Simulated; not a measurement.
# Cd9S8Cl2: results and run times by method

Cd9S8Cl2 has 19 atoms, and is taken here with a charge of +1 and with spin multiplicity 2. A run at the PBE0-D4/def2-TZVP level (730 basis functions) took 16 s, on one NVIDIA H100 GPU and 2 threads of an AMD EPYC 7R13 (Zen 3). Every run below took under a minute.

Neighbour distances: Cd–Cd 3.14 to 3.53 Å, Cd–Cl 2.51 to 2.81 Å, Cd–S 2.34 to 3.02 Å. Single points, computed with an electronic-structure code. Settings: def2-TZVP (730 functions); unrestricted; no search from other starts; density fitting; core potential. Hardware for each run: one NVIDIA H100 GPU and 2 threads of an AMD EPYC 7R13 (Zen 3).
- PBE-D4 (started from an earlier run): 12 s; energy −5614.83280 hartree
- PBE0-D4: 16 s; energy −5615.06036 hartree
- r²SCANh-D4 (started from an earlier run): 24 s; energy −5616.60642 hartree

No ratio to PBE-D4 is drawn for PBE0-D4 or r²SCANh-D4, because of different settings or a start from an earlier run.

The PBE0-D4 run was launched with `dft run in.yaml --threads 2 --pin off --events-out ev --progress --plain --max-ram 22528MiB --backend cuda --devices 0, --max-vram 18GiB`.

Each time is the wall time of a single run on a host shared with other jobs, which makes it rough. Other jobs may have used the GPU too. The times of the program are those of a development build of December 2026. Results belong to these settings; their convergence is not shown here.
